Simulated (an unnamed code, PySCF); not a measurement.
# The cost of calculations on C4H5FN2

C4H5FN2 (SMILES FCc1c[nH]cn1) has 12 atoms, and is taken here as neutral and with spin multiplicity 1. A run at the CCSD(T)/def2-SVP level (123 basis functions) took 36 s in the unnamed code, on 2 threads of an Intel Xeon at 2.7 GHz.

Neighbour distances include: C–F 1.38 Å, C–N 1.32 to 1.38 Å, C–C 1.38 to 1.49 Å, N–H 1.01 Å. Single points, computed with the unnamed code. Each run used 2 threads of an Intel Xeon at 2.7 GHz.

| Method | Basis | Energy (hartree) | Correlation energy (hartree) | Wall time | Notes |
| --- | --- | --- | --- | --- | --- |
| MP2 | def2-TZVPP (287 functions) | −364.13803 | −1.28991 | 20 s | 7 frozen orbitals |
| CCSD(T) | def2-SVP (123 functions) | −363.53630 | −1.10820 | 36 s | 7 frozen orbitals |

No ratio is drawn from the two times, since the runs differ in settings.

Another geometry was used too. Neighbour distances include: C–F 1.37 Å, C–N 1.30 to 1.37 Å, C–C 1.37 to 1.49 Å, N–H 1.01 Å. NMR calculation with field gradients, run with PySCF 2.14.0 (with in-house routines). Settings: pcSseg-1 (144 functions); density fitting; CAM-B3LYP. Result: mean C shielding 61.0 ppm, mean H shielding 24.84 ppm, HOMO–LUMO gap 9.82 eV.

Neighbour distances include: C–F 1.37 Å, C–N 1.30 to 1.37 Å, C–C 1.37 to 1.49 Å, N–H 1.01 Å. Single point, run with the unnamed code. Settings: def2-SVP (123 functions); no search from other starts. r²SCAN-D4 took 3.3 s on 2 threads of an Intel Xeon at 2.7 GHz. Result: energy −364.30573 hartree.

The CCSD(T)/def2-SVP run was launched with `dft run input.yaml --threads 2 --pin off --max-ram 4350MiB --events-out events.jsonl --progress --plain --runs-dir runs`.

Times are wall-clock times, each measured once on a host shared with other jobs, which makes it rough. The unnamed code was a development build of December 2026, and later builds may differ in speed. Unless noted, its times include a search for a lower state from other starts. Results belong to these settings; their convergence is not shown here.
